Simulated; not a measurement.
# How long does CCSD(T) take for Tl3Cl3?

Tl3Cl3 has 6 atoms, and is taken here with a charge of +1 and with spin multiplicity 2. A run at the CCSD(T)/def2-SVP level (132 basis functions) finished in 1.9 min, on 4 threads of an Arm Neoverse V2, building on an earlier run.

Neighbour distances: Tl–Cl 2.88 to 3.07 Å. Single points, run with an electronic-structure code. Settings: unrestricted; no search from other starts; core potential; started from an earlier run. Each one ran with 4 threads of an Arm Neoverse V2.

| Method | Basis | Energy (hartree) | Correlation energy (hartree) | Wall time | Notes |
| --- | --- | --- | --- | --- | --- |
| PBE-D4 | def2-TZVP (261 functions) | −1897.76402 | – | 9.0 s | also forces |
| r²SCAN-D4 | def2-TZVP (261 functions) | −1898.34932 | – | 21 s |  |
| LC-ωPBE | def2-TZVP (261 functions) | −1897.84765 | – | 14 s |  |
| PBE0-D4 | def2-TZVP (261 functions) | −1897.74649 | – | 25 s |  |
| r²SCANh-D4 | def2-TZVP (261 functions) | −1898.26933 | – | 35 s |  |
| MP2 | def2-TZVP (261 functions) | −1894.73923 | −1.65367 | 22 s | 27 frozen orbitals |
| CCSD(T) | def2-SVP (132 functions) | −1893.29527 | −0.66980 | 1.9 min | 27 frozen orbitals |

No ratio to PBE-D4/def2-TZVP is drawn for the higher levels, since the runs differ in settings.

The CCSD(T)/def2-SVP run was launched with `dft run in.yaml --threads 4 --pin off --events-out ev --progress --plain --max-ram 4787MiB`.

Times are wall-clock times, each measured once on a host shared with other jobs, which makes it rough. The program was a development build of December 2026, and later builds may differ in speed. Results belong to these settings; their convergence is not shown here.
